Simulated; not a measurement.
# CH8GeInN: results and run times by method

CH8GeInN has 12 atoms, and is taken here with a charge of +1 and with spin multiplicity 2. A run at the CCSD(T)/def2-TZVPP level (272 basis functions) finished in 21 s, on one NVIDIA H100 GPU and 2 threads of an AMD EPYC 7R13 (Zen 3).

Neighbour distances include: In–N 2.03 Å, Ge–N 1.83 Å, C–N 1.45 Å, In–H 1.71 Å. Single points, run with an electronic-structure code. Settings: unrestricted; core potential. Hardware for each run: one NVIDIA H100 GPU and 2 threads of an AMD EPYC 7R13 (Zen 3).

| Method | Basis | Energy (hartree) | Correlation energy (hartree) | Wall time | Notes |
| --- | --- | --- | --- | --- | --- |
| PBE-D4 | def2-TZVPP (272 functions) | −2364.07607 | – | 7.0 s |  |
| r²SCAN-D4 | def2-TZVPP (272 functions) | −2364.52621 | – | 7.0 s |  |
| B3LYP-D4 | def2-TZVPP (272 functions) | −2364.65276 | – | 7.0 s |  |
| PBE0-D4 | def2-TZVPP (272 functions) | −2364.14393 | – | 5.5 s |  |
| ωB97M-V | def2-TZVPP (272 functions) | −2364.28396 | – | 7.0 s |  |
| B2PLYP | def2-TZVPP (272 functions) | −2363.84283 | – | 9.5 s | 15 frozen orbitals |
| MP2 | def2-QZVPP (525 functions) | −2362.72249 | −1.36735 | 10 s | 15 frozen orbitals |
| CCSD(T) | def2-TZVPP (272 functions) | −2362.27433 | −0.96802 | 21 s | 15 frozen orbitals |

No ratio to PBE-D4/def2-TZVPP is drawn for the higher levels, because of different settings or searches for a lower state.

The CCSD(T)/def2-TZVPP run was launched with `dft run in.yaml --threads 2 --pin off --events-out ev --progress --plain --max-ram 32768MiB --backend cuda --devices 0, --max-vram 18GiB`.

Each time is the wall time of a single run on a host shared with other jobs, which makes it rough. Other jobs may have used the GPU too. The times of the program are those of a development build of December 2026. Unless noted, its times include a search for a lower state from other starts. Results belong to these settings; their convergence is not shown here.
